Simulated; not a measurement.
# How long does B3LYP take for CH7ClOSi2?

CH7ClOSi2 has 12 atoms, and is taken here with a charge of −1 and with spin multiplicity 2. A run at the B3LYP-D4/cc-pVTZ-DK level (260 basis functions) took 2.0 min, on 4 threads of an Arm Neoverse V2.

Neighbour distances include: Si–Cl 2.07 Å, Si–Si 2.34 Å, Si–O 1.64 Å, Si–C 1.87 Å. Single point, computed with an electronic-structure code. Settings: cc-pVTZ-DK (260 functions); unrestricted. B3LYP-D4 took 2.0 min on 4 threads of an Arm Neoverse V2. Result: energy −1159.66165 hartree.

Another geometry was used too. Neighbour distances include: Si–Cl 2.06 Å, Si–Si 2.35 Å, Si–O 1.65 Å, Si–C 1.78 Å. The geometry need not be a minimum. Single point, run with an electronic-structure code. Settings: aug-cc-pVTZ (403 functions); unrestricted. PBE took 58 s on 4 threads of an Arm Neoverse V2. Result: energy −1156.28053 hartree.

The B3LYP-D4/cc-pVTZ-DK run was launched with `dft run in.yaml --threads 4 --pin off --events-out ev --progress --plain --max-ram 10444MiB`.

Each time is the wall time of a single run on a shared host, where other jobs can slow it. The times of the program are those of a development build of December 2026. Unless noted, its times include a search for a lower state from other starts. The results hold for the settings shown, and need not be converged.
